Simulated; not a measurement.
# Timings for SiNH2OIBr: r²SCAN, CCSD(T) and more

SiNH2OIBr (SMILES NO[Si+](Br)I) has 7 atoms, and is taken here with a charge of +1 and with spin multiplicity 1. A run at the CCSD(T)/def2-SVP level (114 basis functions) took 27 s, on 2 threads of an Arm Neoverse V1. Every run below took under a minute.

Neighbour distances include: Si–I 2.34 Å, Si–Br 2.13 Å, Si–O 1.62 Å, N–O 1.46 Å. Single points, computed with an electronic-structure code. Settings: core potential. Each one ran with 2 threads of an Arm Neoverse V1.
- PBE0 (def2-TZVPD, 254 functions; also forces): 19 s; energy −3291.82676 hartree, HOMO–LUMO gap 5.41 eV
- MP2 (def2-TZVPP, 230 functions; 20 frozen orbitals): 9.9 s; energy −3289.64785 hartree, correlation energy −1.30990 hartree
- CCSD(T) (def2-SVP, 114 functions; 20 frozen orbitals): 27 s; energy −3288.56315 hartree, correlation energy −0.82841 hartree

No ratio to PBE0/def2-TZVPD is drawn for MP2/def2-TZVPP or CCSD(T)/def2-SVP, since the runs differ in settings.

Another geometry was used too. Neighbour distances include: Si–I 2.40 Å, Si–Br 2.14 Å, Si–O 1.58 Å, N–O 1.43 Å. Single point, run with an electronic-structure code. Settings: def2-SVP (114 functions); no search from other starts; core potential. r²SCAN-D4 took 3.3 s on 2 threads of an Arm Neoverse V1. Result: energy −3291.79375 hartree.

The CCSD(T)/def2-SVP run was launched with `dft run input.yaml --threads 2 --pin off --max-ram 4350MiB --events-out events.jsonl --progress --plain --runs-dir runs`.

Times are wall-clock times, each measured once on a host shared with other jobs, which makes it rough. The program was a development build of December 2026, and later builds may differ in speed. Unless noted, its times include a search for a lower state from other starts. Results belong to these settings; their convergence is not shown here.
